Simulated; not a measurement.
GeSiNH2F at 2 levels of theory: results, times and hardware

GeSiNH2F (SMILES F[SiH2][N+]#[Ge-]) has 6 atoms, and is taken here as neutral and with spin multiplicity 3, which need not be its ground state. A run at the PBE0/def2-TZVPD level (192 basis functions) finished in 29 s, on 2 threads of an Arm Neoverse V2. Every run below took under a minute.

Neighbour distances: Ge–N 1.67 Å, Si–F 1.63 Å, Si–N 1.71 Å, Si–H 1.49 Å. Single point, run with an electronic-structure code. Settings: def2-TZVPD (192 functions); unrestricted. PBE0 took 29 s on 2 threads of an Arm Neoverse V2. Result: energy −2521.78406 hartree.

Another geometry was used too. Neighbour distances: Ge–N 1.65 Å, Si–F 1.61 Å, Si–N 1.71 Å, Si–H 1.46 Å. Single point, computed with an electronic-structure code. Settings: def2-SVP (88 functions); unrestricted; no search from other starts. r²SCAN-D4 took 9.3 s on 2 threads of an Arm Neoverse V2. Result: energy −2521.65436 hartree.

The PBE0/def2-TZVPD run was launched with:
    dft run input.yaml --threads 2 --pin off --max-ram 4350MiB --events-out events.jsonl --progress --plain --runs-dir runs

Each time is the wall time of a single run on a host shared with other jobs, which makes it rough. The program was a development build of December 2026, and later builds may differ in speed. Unless noted, its times include a search for a lower state from other starts. Results belong to these settings; their convergence is not shown here.
